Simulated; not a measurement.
# C7H5N at 3 levels of theory: results, times and hardware

C7H5N (SMILES C=CC=CC#CC#N) has 13 atoms, and is taken here as neutral and with spin multiplicity 1. A run at the CCSD(T)/def2-SVP level (137 basis functions) took 40 s, on 4 threads of an Arm Neoverse N1.

Neighbour distances: C–N 1.16 Å, C–C 1.22 to 1.45 Å, C–H 1.09 to 1.10 Å. Single points, computed with an electronic-structure code. Each one ran with 4 threads of an Arm Neoverse N1.
- MP2 (def2-TZVPP, 318 functions; 8 frozen orbitals): 13 s; energy −323.71079 hartree, correlation energy −1.26745 hartree
- CCSD(T) (def2-SVP, 137 functions; 8 frozen orbitals): 40 s; energy −323.22349 hartree, correlation energy −1.14158 hartree

No ratio is drawn from the two times, since the runs differ in settings.

Another geometry was used too. Neighbour distances: C–N 1.15 Å, C–C 1.22 to 1.44 Å, C–H 1.08 Å. Single point, computed with an electronic-structure code. Settings: def2-SVP (137 functions); no search from other starts. r²SCAN-D4 took 2.8 s on 4 threads of an Arm Neoverse N1. Result: energy −323.95152 hartree.

The CCSD(T)/def2-SVP run was launched with `dft run input.yaml --threads 4 --pin off --max-ram 7830MiB --events-out events.jsonl --progress --plain --runs-dir runs`.

Each time is the wall time of a single run on a shared host, where other jobs can slow it. The times of the program are those of a development build of December 2026. Unless noted, its times include a search for a lower state from other starts. The results hold for the settings shown, and need not be converged.
